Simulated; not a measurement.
# The cost of calculations on Al48N48O

The system is a supercell of composition Al48N48O. A run at the HSE06 level (97 atoms, 1×1×1 shifted k mesh) finished in 21 s, on one NVIDIA GB300 GPU and 8 threads of an Arm Neoverse V2. Every run below took under a minute.

Cell: 97 atoms, edges of 9.341, 10.787 and 9.967 Å, angles of 90°, 10.35 Å³ per atom. Single points with forces, populations and analysis of states, run with an electronic-structure code. Settings: a 1×1×1 shifted k mesh; no spin polarisation; symmetry off.

| Method | Basis | Gap (eV) | Largest force (eV/Å) | Wall time | Hardware |
| --- | --- | --- | --- | --- | --- |
| LDA | PAW, 420 eV | 4.67 | 0.273 | 5.1 s | 1 × NVIDIA H100 + 4 threads, AMD EPYC 7R13 (Zen 3) |
| PBE | PAW, 420 eV | 4.67 | 0.207 | 3.9 s | 1 × NVIDIA H100 + 4 threads, AMD EPYC 7R13 (Zen 3) |
| r²SCAN | PAW, 500 eV | 5.31 | 0.212 | 6.0 s | 1 × NVIDIA H100 + 4 threads, AMD EPYC 7R13 (Zen 3) |
| HSE06 | PAW, 420 eV | 6.20 | 0.565 | 21 s | 1 × NVIDIA GB300 + 8 threads, Arm Neoverse V2 |
| PBE0 | PAW, 420 eV | 6.96 | 0.575 | 26 s | 1 × NVIDIA H100 + 4 threads, AMD EPYC 7R13 (Zen 3) |

No ratio to PBE is drawn for r²SCAN, HSE06 or PBE0, because of different hardware or settings or a GPU on a shared host. The gap is 1.53 eV wider with HSE06 than with PBE.

The HSE06 run was launched with `dft run in.yaml --threads 8 --pin off --max-ram 118750MiB --runs-dir r --events-out ev --progress --plain --backend cuda --devices 0,`.

Each time is the wall time of a single run on a shared host, where other jobs can slow it. Other jobs may have used the GPU too. The program was a development build of December 2026, and later builds may differ in speed. Gaps lie between the cell's highest filled and lowest empty level on the k mesh. The results hold for the settings shown, and need not be converged.
